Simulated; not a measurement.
# TiAlH4O4Cl3: results and run times by method

TiAlH4O4Cl3 has 13 atoms, and is taken here as neutral and with spin multiplicity 1. A run at the CCSD(T)/def2-TZVPP level took 30 s, on one NVIDIA H100 GPU and 2 threads of an AMD EPYC 7R13 (Zen 3). Every run below took under five minutes.

Neighbour distances include: Ti–Al 3.30 Å, Al–Cl 2.11 to 2.14 Å, Ti–O 1.74 to 1.94 Å, Al–O 1.87 Å. Single points, computed with an electronic-structure code. Settings: def2-TZVPP.

| Method | Energy (hartree) | Dipole (D) | Wall time | Hardware | Notes |
| --- | --- | --- | --- | --- | --- |
| LDA | −2766.83366 | 4.67 | 12 s | 8 threads, AMD EPYC (Zen 3) | also forces |
| PBE-D4 | −2775.28608 | 4.75 | 16 s | 8 threads, AMD EPYC (Zen 3) | also forces |
| B97M-V | −2775.78048 | 4.88 | 40 s | 8 threads, AMD EPYC (Zen 3) | also forces |
| r²SCAN-D4 | −2776.22938 | 4.91 | 24 s | 8 threads, AMD EPYC (Zen 3) | also forces |
| B3LYP-D4 | −2776.60285 | 4.85 | 31 s | 8 threads, AMD EPYC (Zen 3) | also forces |
| PBE0-D4 | −2775.41474 | 4.90 | 36 s | 8 threads, AMD EPYC (Zen 3) | also forces |
| ωB97M-V | −2776.26887 | 4.92 | 80 s | 8 threads, AMD EPYC (Zen 3) | also forces |
| PBE-QIDH | −2774.91584 | – | 51 s | 8 threads, AMD EPYC (Zen 3) |  |
| MP2 | −2773.32904 | – | 41 s | 8 threads, AMD EPYC (Zen 3) |  |
| CCSD(T) | −2773.46792 | – | 30 s | 1 × NVIDIA H100 + 2 threads, AMD EPYC 7R13 (Zen 3) |  |

On like hardware and at like settings, r²SCAN-D4 took about 1.5 times as long as PBE-D4, and ωB97M-V about 5.0 times. No ratio to PBE-D4 is drawn for PBE-QIDH, MP2 or CCSD(T), since the runs differ in hardware or settings.

The MP2 run was launched with `dft run input.yaml --threads 8 --pin off --max-ram 18432MiB --backend cpu --events-out ev --progress --plain --runs-dir out`.

Each time is the wall time of a single run on a host shared with other jobs, which makes it rough. Other jobs may have used the GPU too. The program was a development build of December 2026, and later builds may differ in speed. Unless noted, its times include a search for a lower state from other starts. The results hold for the settings shown, and need not be converged.
